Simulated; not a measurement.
# What HF and r²SCAN cost for Si3H3Cl

Si3H3Cl (SMILES [SiH][SiH]=[SiH]Cl) has 7 atoms, and is taken here as neutral and with spin multiplicity 1. A run at the r²SCAN-D4/def2-SVP level (87 basis functions) needed 6.3 s, on 1 thread of an Intel Xeon at 2.5 GHz (Skylake/Cascade Lake). Every run below took under ten seconds.

Neighbour distances: Si–Cl 2.19 Å, Si–Si 2.26 to 2.28 Å, Si–H 1.48 to 1.51 Å. Single points, run with an electronic-structure code. Hardware for each run: 1 thread of an Intel Xeon at 2.5 GHz (Skylake/Cascade Lake).

| Method | Basis | Energy (hartree) | Wall time | Notes |
| --- | --- | --- | --- | --- |
| r²SCAN-D4 | def2-SVP (87 functions) | −1329.85158 | 6.3 s | no search from other starts |
| HF | STO-3G (39 functions) | −1313.01741 | 1.5 s |  |

No ratio is drawn from the two times, since the runs differ in settings. A busy host probably lengthened the run of r²SCAN-D4/def2-SVP.

The r²SCAN-D4/def2-SVP run was launched with `dft run input.yaml --threads 1 --pin off --max-ram 2610MiB --events-out events.jsonl --progress --plain --runs-dir runs`.

Times are wall-clock times, each measured once on a shared host, where other jobs can slow it. The program was a development build of December 2026, and later builds may differ in speed. Unless noted, its times include a search for a lower state from other starts. Results belong to these settings; their convergence is not shown here.
